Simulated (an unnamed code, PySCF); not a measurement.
How long does full CI take for SiH2SF?

SiH2SF (SMILES F[SiH]S) has 5 atoms, and is taken here as neutral and with spin multiplicity 4, which need not be its ground state. A run at the full CI/STO-3G level (25 basis functions) took 20 s in the unnamed code, on 1 thread of an Arm Neoverse V1.

Neighbour distances: Si–S 2.12 Å, Si–F 1.60 Å, S–H 1.34 Å, Si–H 1.49 Å. Single points, computed with the unnamed code. Settings: STO-3G (25 functions); unrestricted. Each run used 1 thread of an Arm Neoverse V1.

Method    Energy (hartree)  Correlation energy (hartree)  Wall time  Notes
PBE       −778.73072        –                             5.7 s
revPBE    −779.01194        –                             5.7 s
r²SCAN    −779.11141        –                             12 s
HF        −777.66136        –                             0.54 s
B3LYP     −779.16379        –                             3.6 s
HSE06     −778.82527        –                             3.9 s
ωB97M-V   −779.22080        –                             48 s
B2PLYP    −778.74487        –                             4.2 s      11 frozen orbitals
MP2       −777.71261        −0.05125                      0.62 s     11 frozen orbitals
RPA@PBE   −777.80831        −0.21580                      8.4 s      11 frozen orbitals
CCSD(T)   −777.73811        −0.07675                      0.85 s     11 frozen orbitals
CCSDT     −777.73907        −0.07771                      2.7 s      11 frozen orbitals
CCSDT(Q)  −777.73920        −0.07784                      3.3 s      11 frozen orbitals
full CI   −777.73911        –                             20 s       11 frozen orbitals

No ratio to PBE is drawn for the higher levels, because of different settings or searches for a lower state. CCSDT(Q) lies 1.09 millihartree below CCSD(T).

The geometry is the same as above. Single points, run with PySCF 2.14.0. Settings: STO-3G (25 functions); unrestricted. Hardware for each run: 1 thread of an Arm Neoverse V1.

Method   Energy (hartree)  Correlation energy (hartree)  Dipole (D)  Notes
PBE      −778.73072        –                             0.97
r²SCAN   −779.11141        –                             1.22
PBE0     −778.84171        –                             1.63
B2PLYP   −778.74487        –                             –           11 frozen orbitals
MP2      −777.71261        −0.05125                      –           11 frozen orbitals
CISD     −777.73339        −0.07203                      –           11 frozen orbitals
CCSD(T)  −777.73811        −0.07675                      –           11 frozen orbitals

MP2 gives 67 % of the correlation energy of CCSD(T).

The full CI run was launched with:
    dft run job.yaml --threads 1 --pin off --max-ram 2610MiB --events-out events.jsonl --progress --plain --runs-dir runs

Each time is the wall time of a single run on a host shared with other jobs, which makes it rough. The times of the unnamed code are those of a development build of December 2026. Unless noted, its times include a search for a lower state from other starts. The results hold for the settings shown, and need not be converged.
